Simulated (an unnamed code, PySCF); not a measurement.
The cost of calculations on GaSiH4O2F

GaSiH4O2F (SMILES [OH][Ga]([F])[O][SiH3]) has 9 atoms, and is taken here as neutral and with spin multiplicity 1. A run at the CCSD(T)/def2-TZVPP level (239 basis functions) took 1.9 min in the unnamed code, on 4 threads of an Intel Xeon Platinum 8488C (Sapphire Rapids).

Neighbour distances include: Ga–F 1.75 Å, Ga–O 1.75 to 1.76 Å, Si–O 1.64 Å, Si–H 1.48 to 1.49 Å. Single points, run with the unnamed code. Each run used 4 threads of an Intel Xeon Platinum 8488C (Sapphire Rapids).

Method     Basis                       Energy (hartree)  Correlation energy (hartree)  HOMO–LUMO gap (eV)  Dipole (D)  Wall time  Notes
LDA        def2-TZVPP (239 functions)  −2461.39032       –                             4.80                –           1.1 s
BLYP-D4    def2-TZVPP (239 functions)  −2467.35860       –                             4.92                –           1.8 s
B97M-V     def2-TZVPP (239 functions)  −2466.78111       –                             5.53                –           6.0 s
r²SCAN-D4  def2-TZVPP (239 functions)  −2467.16210       –                             5.71                0.87        3.4 s      also forces
HSE06-D4   def2-TZVPP (239 functions)  −2466.66100       –                             6.66                –           3.4 s
PBE0-D4    def2-TZVPP (239 functions)  −2466.67896       –                             7.44                –           3.1 s
ωB97X-V    def2-TZVPP (239 functions)  −2467.00310       –                             11.98               –           6.5 s
PBE-QIDH   def2-TZVPP (239 functions)  −2466.23055       –                             –                   –           4.6 s      17 frozen orbitals
MP2        def2-QZVPP (450 functions)  −2465.41417       −1.39268                      –                   –           18 s       17 frozen orbitals
RPA@PBE    def2-TZVPP (239 functions)  −2465.53352       −1.66560                      –                   –           4.7 s      17 frozen orbitals
CCSD(T)    def2-TZVPP (239 functions)  −2465.08232       −1.12366                      –                   –           1.9 min    17 frozen orbitals

On like hardware and at like settings, PBE-QIDH/def2-TZVPP took about 4.0 times as long as LDA/def2-TZVPP, RPA@PBE/def2-TZVPP about 4.1 times and CCSD(T)/def2-TZVPP about 100 times. No ratio to LDA/def2-TZVPP is drawn for r²SCAN-D4/def2-TZVPP or MP2/def2-QZVPP, since the runs differ in settings.

Another geometry was used too. Neighbour distances include: Ga–F 1.76 Å, Ga–O 1.73 Å, Si–O 1.65 Å, Si–H 1.46 to 1.47 Å. Single points with forces, computed with PySCF 2.14.0. Hardware for each run: 1 thread of an Intel Xeon at 2.7 GHz.

Method  Basis                   Energy (hartree)  HOMO–LUMO gap (eV)  Dipole (D)
BP86    3-21G (70 functions)    −2455.08832       4.94                0.77
r²SCAN  6-31G* (100 functions)  −2466.69219       5.87                0.29
B3LYP   6-31G* (100 functions)  −2466.91513       7.02                0.26

The CCSD(T)/def2-TZVPP run was launched with:
    dft run in.yaml --threads 4 --pin off --events-out ev --progress --plain --max-ram 10444MiB

Each time is the wall time of a single run on a host shared with other jobs, which makes it rough. The unnamed code was a development build of December 2026, and later builds may differ in speed. Unless noted, its times include a search for a lower state from other starts. The results hold for the settings shown, and need not be converged.
